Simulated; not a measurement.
# The cost of calculations on CH3BClFO

CH3BClFO (SMILES OBC(F)Cl) has 8 atoms, and is taken here as neutral and with spin multiplicity 1. A run at the CCSD(T)/def2-TZVPP level (208 basis functions) took 2.1 min, on 2 threads of an Arm Neoverse V1.

Neighbour distances include: C–Cl 1.79 Å, C–F 1.38 Å, B–O 1.34 Å, B–C 1.59 Å. Single points, computed with an electronic-structure code. Each run used 2 threads of an Arm Neoverse V1.

| Method | Basis | Energy (hartree) | Correlation energy (hartree) | HOMO–LUMO gap (eV) | Dipole (D) | Wall time | Notes |
| --- | --- | --- | --- | --- | --- | --- | --- |
| BLYP-D4 | def2-TZVPP (208 functions) | −700.14806 | – | 5.21 | – | 2.7 s |  |
| revPBE-D4 | def2-TZVPP (208 functions) | −700.04174 | – | 5.22 | – | 2.5 s |  |
| B97M-V | def2-TZVPP (208 functions) | −700.01799 | – | 5.91 | – | 12 s |  |
| r²SCAN-D4 | def2-TZVPP (208 functions) | −700.04005 | – | 5.78 | 1.21 | 6.5 s | also forces |
| HSE06-D4 | def2-TZVPP (208 functions) | −699.76324 | – | 6.85 | – | 3.8 s |  |
| LC-ωPBE | def2-TZVPP (208 functions) | −699.91688 | – | 12.83 | – | 3.1 s |  |
| PBE0-D4 | def2-TZVPP (208 functions) | −699.78249 | – | 7.64 | – | 3.6 s |  |
| PBE-QIDH | def2-TZVPP (208 functions) | −699.66207 | – | – | – | 6.5 s | 9 frozen orbitals |
| MP2 | def2-QZVPP (388 functions) | −699.30351 | −1.02152 | – | – | 22 s | 9 frozen orbitals |
| RPA@PBE | def2-TZVPP (208 functions) | −699.68781 | −1.48860 | – | – | 6.0 s | 9 frozen orbitals |
| CCSD(T) | def2-TZVPP (208 functions) | −699.26858 | −1.01013 | – | – | 2.1 min | 9 frozen orbitals |

At the same numerical settings on the same kind of machine, PBE-QIDH/def2-TZVPP took about 2.4 times as long as BLYP-D4/def2-TZVPP, RPA@PBE/def2-TZVPP about 2.3 times and CCSD(T)/def2-TZVPP about 47 times. No ratio to BLYP-D4/def2-TZVPP is drawn for r²SCAN-D4/def2-TZVPP or MP2/def2-QZVPP, since the runs differ in settings.

The CCSD(T)/def2-TZVPP run was launched with `dft run in.yaml --threads 2 --pin off --events-out ev --progress --plain --max-ram 4352MiB`.

Each time is the wall time of a single run on a shared host, where other jobs can slow it. The program was a development build of December 2026, and later builds may differ in speed. Unless noted, its times include a search for a lower state from other starts. Results belong to these settings; their convergence is not shown here.
